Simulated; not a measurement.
# CdSi2NH6Cl at 2 levels of theory: results, times and hardware

CdSi2NH6Cl has 11 atoms, and is taken here with a charge of +1 and with spin multiplicity 2. A run at the PBE0/def2-SVPD level (177 basis functions) took 13 s, on 2 threads of an Arm Neoverse V2. Every run below took under five minutes.

Neighbour distances: Cd–Cl 2.27 Å, Cd–N 2.02 Å, Si–N 1.74 Å, Si–H 1.50 Å. Single point, computed with an electronic-structure code. Settings: def2-SVPD (177 functions); unrestricted; core potential. PBE0 took 13 s on 2 threads of an Arm Neoverse V2. Result: energy −1264.18676 hartree.

Another geometry was used too. Neighbour distances: Cd–Cl 2.26 Å, Cd–N 2.01 Å, Si–N 1.72 Å, Si–H 1.49 Å. Single point with forces, run with an electronic-structure code. Settings: def2-TZVP (218 functions); unrestricted; core potential. RPBE-D4 took 1.8 min on 4 threads of an Arm Neoverse V1. Result: energy −1265.11365 hartree.

The PBE0/def2-SVPD run was launched with `dft run input.yaml --threads 2 --pin off --max-ram 6090MiB --events-out events.jsonl --progress --plain --runs-dir runs`.

Each time is the wall time of a single run on a host shared with other jobs, which makes it rough. The times of the program are those of a development build of December 2026. Unless noted, its times include a search for a lower state from other starts. Results belong to these settings; their convergence is not shown here.
